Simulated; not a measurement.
# C2N2Se: results and run times by method

C2N2Se has 5 atoms, and is taken here with a charge of −1 and with spin multiplicity 2. A run at the PBE0-D4/def2-TZVPD level (205 basis functions) finished in 6.5 s, on 4 threads of an Arm Neoverse V1, building on an earlier run. Every run below took under ten seconds.

Neighbour distances: C–Se 1.84 Å, C–N 1.16 Å. Single points, computed with an electronic-structure code. Settings: def2-TZVPD (205 functions); unrestricted; no search from other starts; started from an earlier run. Hardware for each run: 4 threads of an Arm Neoverse V1.

| Method | Energy (hartree) | Wall time |
| --- | --- | --- |
| PBE-D4 | −2586.72480 | 4.3 s |
| r²SCAN-D4 | −2587.17579 | 9.5 s |
| PBE0-D4 | −2586.78570 | 6.5 s |

No ratio to PBE-D4 is drawn for r²SCAN-D4 or PBE0-D4, because of a start from an earlier run. The highest filled level lies above zero in at least one run, where the extra charge is then held only by the finite basis.

The PBE0-D4 run was launched with `dft run in.yaml --threads 4 --pin off --events-out ev --progress --plain --max-ram 3916MiB`.

Each time is the wall time of a single run on a shared host, where other jobs can slow it. The times of the program are those of a development build of December 2026. Results belong to these settings; their convergence is not shown here.
